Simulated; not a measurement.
# C2OS2: results and run times by method

C2OS2 (SMILES O=C=C=S=S) has 5 atoms, and is taken here as neutral and with spin multiplicity 1. A run at the MP2/def2-TZVPP level (177 basis functions) finished in 25 s, on 1 thread of an Intel Xeon at 2.5 GHz (Skylake/Cascade Lake). Every run below took under a minute.

Neighbour distances: S–S 1.97 Å, C–S 1.62 Å, C–O 1.18 Å, C–C 1.30 Å. Single points, computed with an electronic-structure code. Each run used 1 thread of an Intel Xeon at 2.5 GHz (Skylake/Cascade Lake).

| Method | Basis | Energy (hartree) | Correlation energy (hartree) | HOMO–LUMO gap (eV) | Dipole (D) | Wall time | Notes |
| --- | --- | --- | --- | --- | --- | --- | --- |
| PBE0 | def2-TZVPD (206 functions) | −947.37582 | – | 3.04 | 0.86 | 22 s | also forces |
| MP2 | def2-TZVPP (177 functions) | −946.51218 | −0.89201 | – | – | 25 s | 13 frozen orbitals |
| CCSD(T) | def2-SVP (78 functions) | −945.91141 | −0.76107 | – | – | 17 s | 13 frozen orbitals |

No ratio to PBE0/def2-TZVPD is drawn for MP2/def2-TZVPP or CCSD(T)/def2-SVP, since the runs differ in settings.

Another geometry was used too. Neighbour distances: S–S 1.94 Å, C–S 1.62 Å, C–O 1.17 Å, C–C 1.26 Å. Single point, run with an electronic-structure code. Settings: def2-SVP (78 functions); no search from other starts. r²SCAN-D4 took 3.6 s on 1 thread of an Intel Xeon at 2.5 GHz (Skylake/Cascade Lake). Result: energy −947.23976 hartree.

The MP2/def2-TZVPP run was launched with `dft run input.yaml --threads 1 --pin off --max-ram 2610MiB --events-out events.jsonl --progress --plain --runs-dir runs`.

Times are wall-clock times, each measured once on a host shared with other jobs, which makes it rough. The times of the program are those of a development build of December 2026. Unless noted, its times include a search for a lower state from other starts. Results belong to these settings; their convergence is not shown here.
